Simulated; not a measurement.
# Zn2H2: results and run times by method

Zn2H2 has 4 atoms, and is taken here as neutral and with spin multiplicity 1. A run at the CCSD(T)/def2-TZVPP level (156 basis functions) took 14 s, on 2 threads of an Arm Neoverse V1.

Neighbour distances: Zn–Zn 2.44 Å, Zn–H 1.57 Å. Single points, run with an electronic-structure code. Settings: def2-TZVPP (156 functions). Each one ran with 2 threads of an Arm Neoverse V1.
- PBE-D4: 1.6 s; energy −3559.42614 hartree
- r²SCAN-D4: 3.9 s; energy −3559.93072 hartree
- B3LYP-D4: 3.5 s; energy −3560.07494 hartree
- PBE0-D4: 4.0 s; energy −3559.46191 hartree, HOMO–LUMO gap 4.76 eV
- ωB97M-V: 9.0 s; energy −3559.75921 hartree
- CCSD(T) (18 frozen orbitals): 14 s; energy −3557.70591 hartree, correlation energy −0.97078 hartree

On like hardware and at like settings, r²SCAN-D4 took about 2.4 times as long as PBE-D4, ωB97M-V about 5.6 times and CCSD(T) about 8.4 times.

The CCSD(T) run was launched with `dft run in.yaml --threads 2 --pin off --events-out ev --progress --plain --max-ram 4352MiB`.

Each time is the wall time of a single run on a host shared with other jobs, which makes it rough. The times of the program are those of a development build of December 2026. Unless noted, its times include a search for a lower state from other starts. Results belong to these settings; their convergence is not shown here.
